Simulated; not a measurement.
# The cost of calculations on SiPH5SO

SiPH5SO has 9 atoms, and is taken here with a charge of +1 and with spin multiplicity 2. A run at the B97M-V/cc-pVTZ level (202 basis functions) took 56 s, on 2 threads of an Arm Neoverse V1. Every run below took under a minute.

Neighbour distances include: Si–S 2.14 Å, Si–P 2.25 Å, Si–O 1.64 Å, S–H 1.34 Å. Single point with forces, run with an electronic-structure code. Settings: cc-pVTZ (202 functions); unrestricted; density fitting. B97M-V took 56 s on 2 threads of an Arm Neoverse V1. Result: energy −1106.79617 hartree.

Another geometry was used too. Neighbour distances include: Si–S 2.29 Å, Si–P 2.04 Å, Si–O 1.53 Å, P–H 1.54 to 1.63 Å. No bond of normal length joins SiPH4SO and H, which come within 1.79 Å. The geometry need not be a minimum. Single point with forces, run with an electronic-structure code. Settings: 6-31G* (78 functions); unrestricted; no search from other starts. ωB97M-V took 14 s on 2 threads of an Arm Neoverse V1. Result: energy −1106.65627 hartree.

The B97M-V/cc-pVTZ run was launched with `dft run in.yaml --threads 2 --pin off --events-out ev --progress --plain --max-ram 4352MiB`.

Each time is the wall time of a single run on a host shared with other jobs, which makes it rough. The times of the program are those of a development build of December 2026. Unless noted, its times include a search for a lower state from other starts. The results hold for the settings shown, and need not be converged.
